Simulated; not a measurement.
# What PBE and RPA@PBE cost for ZnTe2

ZnTe2 has 3 atoms, and is taken here as neutral and with spin multiplicity 5, which need not be its ground state. A run at the RPA@PBE/def2-TZVP level (148 basis functions) took 6.5 s, on 4 threads of an Arm Neoverse V1, building on an earlier run. Every run below took under a minute.

Neighbour distances: Te–Te 3.13 Å, Zn–Te 2.87 Å. Single points, computed with an electronic-structure code. Settings: unrestricted; no search from other starts. Each one ran with 4 threads of an Arm Neoverse V1.

| Method | Basis | Energy (hartree) | Correlation energy (hartree) | Wall time | Notes |
| --- | --- | --- | --- | --- | --- |
| BLYP-D4 | def2-TZVP (148 functions) | −2315.42488 | – | 3.0 s | core potential; started from an earlier run |
| PBE-D4 | def2-TZVP (148 functions) | −2315.15335 | – | 3.3 s | core potential; started from an earlier run |
| r²SCAN-D4 | def2-TZVP (148 functions) | −2315.62032 | – | 11 s | core potential; started from an earlier run |
| HF | STO-3G (72 functions) | −14851.78293 | – | 9.5 s |  |
| B3LYP-D4 | def2-TZVP (148 functions) | −2315.65657 | – | 6.5 s | core potential; started from an earlier run |
| LC-ωPBE | def2-TZVP (148 functions) | −2315.22959 | – | 28 s | core potential; started from an earlier run |
| PBE0-D4 | def2-TZVP (148 functions) | −2315.19758 | – | 8.5 s | core potential; started from an earlier run |
| B2PLYP | def2-TZVP (148 functions) | −2314.75644 | – | 29 s | 17 frozen orbitals; core potential; started from an earlier run |
| MP2 | def2-TZVP (148 functions) | −2313.08304 | −1.26087 | 11 s | 17 frozen orbitals; core potential; started from an earlier run |
| RPA@PBE | def2-TZVP (148 functions) | −2313.37242 | −1.63321 | 6.5 s | 17 frozen orbitals; core potential; started from an earlier run |

No ratio to PBE-D4/def2-TZVP is drawn for the higher levels, because of a start from an earlier run. ⟨S²⟩ of the unrestricted determinant reaches 6.77, against 6.00 for a pure spin state.

The RPA@PBE/def2-TZVP run was launched with `dft run in.yaml --threads 4 --pin off --events-out ev --progress --plain --max-ram 3916MiB`.

Times are wall-clock times, each measured once on a shared host, where other jobs can slow it. The program was a development build of December 2026, and later builds may differ in speed. Results belong to these settings; their convergence is not shown here.
